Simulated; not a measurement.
# Timings for C127S: PBEsol and HSE06

The system is a supercell of composition C127S. A run at the HSE06 level (128 atoms, 1×1×1 shifted k mesh) finished in 16 s, on one NVIDIA GB200 GPU and 8 threads of an Arm Neoverse V2.

Cell: 128 atoms, edges of 10.052 Å, angles of 60°, 5.61 Å³ per atom. Single point with forces, populations and analysis of states, run with an electronic-structure code. Settings: plane waves to 420 eV with PAW; a 1×1×1 shifted k mesh; no spin polarisation; symmetry off. HSE06 took 16 s on one NVIDIA GB200 GPU and 8 threads of an Arm Neoverse V2. Result: gap 1.85 eV, largest force 0.330 eV/Å.

Starting cell: 128 atoms, edges of 10.052 Å, angles of 60°, 5.61 Å³ per atom. Its atoms' positions may differ from those above. Relaxation of the atoms, computed with an electronic-structure code. Further output: populations. Settings: plane waves to 420 eV with PAW; a 1×1×1 shifted k mesh; no spin polarisation; symmetry off. PBEsol took 23 s on one NVIDIA GB200 GPU and 8 threads of an Arm Neoverse V2. Result: gap 0.87 eV.

The HSE06 run was launched with `dft run in.yaml --threads 8 --pin off --max-ram 118750MiB --runs-dir r --events-out ev --progress --plain --backend cuda --devices 0, --max-vram 170GiB`.

Each time is the wall time of a single run on a host shared with other jobs, which makes it rough. Other jobs may have used the GPU too. The program was a development build of December 2026, and later builds may differ in speed. Gaps lie between the cell's highest filled and lowest empty level on the k mesh. The 1×1×1 mesh is coarse, and a denser one would cost more. Results belong to these settings; their convergence is not shown here.
